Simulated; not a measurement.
Timings for C2F4: PBE, CCSD(T) and more

C2F4 has 6 atoms, and is taken here with a charge of −1 and with spin multiplicity 2. A run at the CCSD(T)/def2-SVP level (84 basis functions) took 52 s, on 1 thread of an Arm Neoverse V1. Every run below took under a minute.

Neighbour distances: C–F 1.39 Å, C–C 1.48 Å. Single points, computed with an electronic-structure code. Settings: def2-SVP (84 functions); unrestricted. Hardware for each run: 1 thread of an Arm Neoverse V1.

Method   Energy (hartree)  Correlation energy (hartree)  Wall time  Notes
BLYP     −475.07271        –                             3.3 s
PBE      −474.66866        –                             3.3 s
r²SCAN   −474.92147        –                             7.8 s
HF       −473.00178        –                             2.1 s
B3LYP    −475.12579        –                             4.5 s
PBE0-D4  −474.66773        –                             4.2 s
ωB97M-V  −475.00311        –                             18 s
B2PLYP   −474.74896        –                             5.4 s      6 frozen orbitals
MP2      −473.97445        −0.97267                      2.1 s      6 frozen orbitals
RPA@PBE  −474.38726        −1.44640                      4.2 s      6 frozen orbitals
CCSD(T)  −474.01877        −1.01699                      52 s       6 frozen orbitals

No ratio to PBE is drawn for the higher levels, because of different settings or searches for a lower state. MP2 gives 96 % of the correlation energy of CCSD(T).

The CCSD(T) run was launched with:
    dft run molecule.yaml --threads 1 --pin off --max-ram 3480MiB --events-out events.jsonl --progress --plain --runs-dir runs

Times are wall-clock times, each measured once on a shared host, where other jobs can slow it. The program was a development build of December 2026, and later builds may differ in speed. Unless noted, its times include a search for a lower state from other starts. Results belong to these settings; their convergence is not shown here.
